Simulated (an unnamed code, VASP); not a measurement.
# What PBE and r²SCAN cost for ReCo2

The system is a crystal of composition ReCo2. A run at the r²SCAN level (6 atoms, 9×9×9 k mesh) finished in 7.5 min in VASP, with 1 MPI rank on an AMD EPYC (Zen 5).

Starting cell: 6 atoms, space group Fd-3m, edges of 4.614 Å, angles of 60°, 11.57 Å³ per atom. Relaxation of cell and atoms, computed with the unnamed code. Further output: populations. Settings: plane waves to 420 eV with PAW; a 10×10×10 k mesh; spin-polarised; PBE. Result: relaxed volume 11.65 Å³/atom, no gap, net moment 2.08 μB.

Another cell: 6 atoms, space group Fd-3m, edges of 4.638 Å, angles of 60°, 11.76 Å³ per atom. Single point with fields on a grid, run with VASP 6.6.1. Settings: plane waves to 660 eV with PAW (Co, Re); a 9×9×9 k mesh; no spin polarisation. r²SCAN took 7.5 min with 1 MPI rank on an AMD EPYC (Zen 5). Result: no gap, pressure −12.3 GPa.

The time of r²SCAN includes a first step with PBE, which took 2.0 min.

Each step of the r²SCAN run was launched with `mpirun -np 1 vasp_std > vasp.out`.

Each time is the wall time of a single run on a host shared with other jobs, which makes it rough. Results belong to these settings; their convergence is not shown here.
